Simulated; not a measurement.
# Zr7HO16: results and run times by method

The system is a supercell of composition Zr7HO16 with a charge of −3 per cell. A run at the HSE06 level (24 atoms, 1×1×1 shifted k mesh) needed 18 s, on one NVIDIA H100 GPU and 2 threads of an AMD EPYC 7R13 (Zen 3), building on an earlier run. Every run below took under a minute.

Cell: 24 atoms, edges of 7.511, 6.818 and 7.376 Å, angles of 63.8°, 65.7° and 61.7°, 12.02 Å³ per atom. Single points with forces, run with an electronic-structure code. Settings: a 1×1×1 shifted k mesh; no spin polarisation. Each one ran with one NVIDIA H100 GPU and 2 threads of an AMD EPYC 7R13 (Zen 3).

| Method | Basis | Gap (eV) | Largest force (eV/Å) | Wall time | Notes |
| --- | --- | --- | --- | --- | --- |
| PBE | PAW (an earlier set), 550 eV | 4.09 | 0.014 | 4.0 s |  |
| r²SCAN | PAW (an earlier set), 500 eV | 4.56 | 0.424 | 4.8 s |  |
| HSE06 | PAW (an earlier set), 420 eV | 5.72 | 0.553 | 18 s | started from an earlier run; also populations and analysis of states |

No ratio to PBE is drawn for r²SCAN or HSE06, since the runs differ in settings.

Each time is the wall time of a single run on a host shared with other jobs, which makes it rough. Other jobs may have used the GPU too. The times of the program are those of a development build of December 2026. Gaps lie between the cell's highest filled and lowest empty level on the k mesh. The 1×1×1 mesh is coarse, and a denser one would cost more. Results belong to these settings; their convergence is not shown here.
